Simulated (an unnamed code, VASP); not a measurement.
# Timings for CO2: PBE and r²SCAN

The system is a crystal of composition CO2. A run at the r²SCAN level (3 atoms, 13×13×13 k mesh) took 33 s in VASP, with 1 MPI rank on an Intel Xeon.

Cell: 3 atoms, space group Fm-3m, edges of 3.159 Å, angles of 60°, 7.43 Å³ per atom. Single points, computed with VASP 6.6.1. Settings: plane waves to 520 eV with PAW (C, O); no spin polarisation.
- PBE (42×42×42 mesh): 3.8 min with 1 MPI rank on an Intel Xeon 6975P-C (Granite Rapids); no gap, pressure 3.5 GPa
- r²SCAN (13×13×13 mesh): 33 s with 1 MPI rank on an Intel Xeon; no gap, pressure −0.7 GPa

No ratio is drawn from the two times, since the runs differ in hardware and settings. The time of r²SCAN includes a first step with PBE, which took 8.3 s.

Starting cell: 3 atoms, space group Fm-3m, edges of 3.133 Å, angles of 60°, 7.25 Å³ per atom. Relaxation of cell and atoms, computed with the unnamed code. Settings: plane waves to 500 eV with PAW; a 10×10×10 k mesh; no spin polarisation; r²SCAN+rVV10. Result: relaxed volume 7.34 Å³/atom, no gap.

Each step of the r²SCAN run was launched with `mpirun -np 1 vasp_std > vasp.out`.

Times are wall-clock times, each measured once on a shared host, where other jobs can slow it. Results belong to these settings; their convergence is not shown here.
